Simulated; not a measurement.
# Timings for Na32PF31: PBEsol and HSE06

The system is a supercell of composition Na32PF31. A run at the HSE06 level (64 atoms, 1×1×1 shifted k mesh) finished in 20 s, on one NVIDIA GB200 GPU and 8 threads of an Arm Neoverse V2. Every run below took under a minute.

Cell: 64 atoms, edges of 9.260 Å, angles of 90°, 12.41 Å³ per atom. Single point with forces, populations and analysis of states, computed with an electronic-structure code. Settings: plane waves to 420 eV with PAW; a 1×1×1 shifted k mesh; spin-polarised; symmetry off. HSE06 took 20 s on one NVIDIA GB200 GPU and 8 threads of an Arm Neoverse V2. Result: gap 2.01 eV, largest force 0.039 eV/Å, net moment 2.00 μB.

Starting cell: 64 atoms, edges of 9.260 Å, angles of 90°, 12.41 Å³ per atom. Its atoms' positions may differ from those above. Relaxation of the atoms, computed with an electronic-structure code. Further output: populations and fields on a grid. Settings: plane waves to 420 eV with PAW; a 1×1×1 shifted k mesh; no spin polarisation; symmetry off. PBEsol took 28 s on one NVIDIA H100 GPU and 2 threads of an AMD EPYC 7R13 (Zen 3). Result: no gap.

The HSE06 run was launched with `dft run in.yaml --threads 8 --pin off --max-ram 118750MiB --runs-dir r --events-out ev --progress --plain --backend cuda --devices 0, --max-vram 170GiB`.

Times are wall-clock times, each measured once on a host shared with other jobs, which makes it rough. Other jobs may have used the GPU too. The times of the program are those of a development build of December 2026. With spin, its times can include a search for a lower state. Gaps lie between the cell's highest filled and lowest empty level on the k mesh. The 1×1×1 mesh is coarse, and a denser one would cost more. The results hold for the settings shown, and need not be converged.
